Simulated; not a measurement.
What PBE and PBE0 cost for VBiO4

VBiO4 has 6 atoms, and is taken here as neutral and with spin multiplicity 1. A run at the PBE0-D4/def2-TZVP level (219 basis functions) took 6.0 s, on 4 threads of an Arm Neoverse V1, building on an earlier run. Every run below took under ten seconds.

Neighbour distances: V–Bi 2.65 Å, Bi–O 2.22 Å, V–O 1.72 to 1.79 Å, O–O 1.42 Å. Single points, computed with an electronic-structure code. Settings: def2-TZVP (219 functions); no search from other starts; core potential; started from an earlier run. Hardware for each run: 4 threads of an Arm Neoverse V1.

Method     Energy (hartree)  HOMO–LUMO gap (eV)  Dipole (D)  Wall time  Notes
PBE-D4     −1459.28094       1.24                5.17        3.3 s      also forces
r²SCAN-D4  −1459.67437       1.45                –           5.5 s
HF         −1455.84435       7.48                –           3.5 s
BHLYP-D4   −1459.31806       4.39                –           5.5 s
PBE0-D4    −1459.16968       2.86                –           6.0 s

No ratio to PBE-D4 is drawn for r²SCAN-D4, BHLYP-D4 or PBE0-D4, since the runs differ in settings.

The PBE0-D4 run was launched with:
    dft run in.yaml --threads 4 --pin off --events-out ev --progress --plain --max-ram 4787MiB

Each time is the wall time of a single run on a shared host, where other jobs can slow it. The times of the program are those of a development build of December 2026. Results belong to these settings; their convergence is not shown here.
